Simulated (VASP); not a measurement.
Sr2CrSbO6: results and run times by method

The system is a crystal of composition Sr2CrSbO6. A run at the r²SCAN+U level (10 atoms, 5×5×5 k mesh) needed 10 min in VASP, with 1 MPI rank on an Intel Xeon Platinum 8488C (Sapphire Rapids).

Starting cell: 10 atoms, space group Fm-3m, edges of 5.592 Å, angles of 60°, 12.36 Å³ per atom. Relaxation of the atoms, run with VASP 6.6.1. Further output: populations. Settings: plane waves to 520 eV with PAW (Cr_pv, O, Sb, Sr_sv); a 5×5×5 k mesh; spin-polarised. PBE+U (U = 2.48 eV on Cr) took 2.0 min with 4 MPI ranks on an Intel Xeon Platinum 8488C (Sapphire Rapids). Result: gap 1.36 eV, net moment 3.00 μB.

Another cell: 10 atoms, space group Fm-3m, edges of 5.641 Å, angles of 60°, 12.69 Å³ per atom. Single point with forces, stress and populations, run with VASP 6.6.1. Settings: plane waves to 660 eV with PAW (Cr_pv, O, Sb, Sr_sv); a 5×5×5 k mesh; spin-polarised. r²SCAN+U (U = 5.78 eV on Cr) took 10 min with 1 MPI rank on an Intel Xeon Platinum 8488C (Sapphire Rapids). Result: gap 1.39 eV, pressure −2.9 GPa, largest force 0.334 eV/Å, net moment 3.00 μB.

The time of r²SCAN+U includes a first step with PBE, which took 3.9 min.

Each step of the r²SCAN+U run was launched with:
    mpirun -np 1 vasp_std > vasp.out

Each time is the wall time of a single run on a host shared with other jobs, which makes it rough. Gaps are read on the k mesh, which can miss the band edges. The results hold for the settings shown, and need not be converged.
